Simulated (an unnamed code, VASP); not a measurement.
# What HSE06 cost for Sr8Ti8HO24

The system is a supercell of composition Sr8Ti8HO24 with a charge of −1 per cell. A relaxation of the atoms at the HSE06 level (41 atoms, 1×1×1 shifted k mesh) needed 19 s in the unnamed code, on one NVIDIA GB200 GPU and 8 threads of an Arm Neoverse V2.

Starting cell: 41 atoms, edges of 7.783 Å, angles of 90°, 11.50 Å³ per atom. Relaxation of the atoms, run with the unnamed code. Further output: populations and analysis of states. Settings: plane waves to 420 eV with PAW; a 1×1×1 shifted k mesh; no spin polarisation; symmetry off. HSE06 took 19 s on one NVIDIA GB200 GPU and 8 threads of an Arm Neoverse V2. Result: gap 0.50 eV.

At one k point in this cell, the results of HSE06 may be off.

The cell is the same as at the start above. Single point with forces and stress, run with VASP 6.6.1. Settings: plane waves to 520 eV with PAW (H, O, Sr_sv, Ti_sv); a 1×1×1 shifted k mesh; no spin polarisation; symmetry off; PBEsol. Result: largest force 0.145 eV/Å.

A busy host probably lengthened the run of PBEsol.

The HSE06 run was launched with `dft run in.yaml --threads 8 --pin off --max-ram 118750MiB --runs-dir r --events-out ev --progress --plain --backend cuda --devices 0, --max-vram 170GiB`.

Times are wall-clock times, each measured once on a host shared with other jobs, which makes it rough. Other jobs may have used the GPU too. The unnamed code was a development build of December 2026, and later builds may differ in speed. Gaps lie between the cell's highest filled and lowest empty level on the k mesh. The 1×1×1 mesh is coarse, and a denser one would cost more. The results hold for the settings shown, and need not be converged.
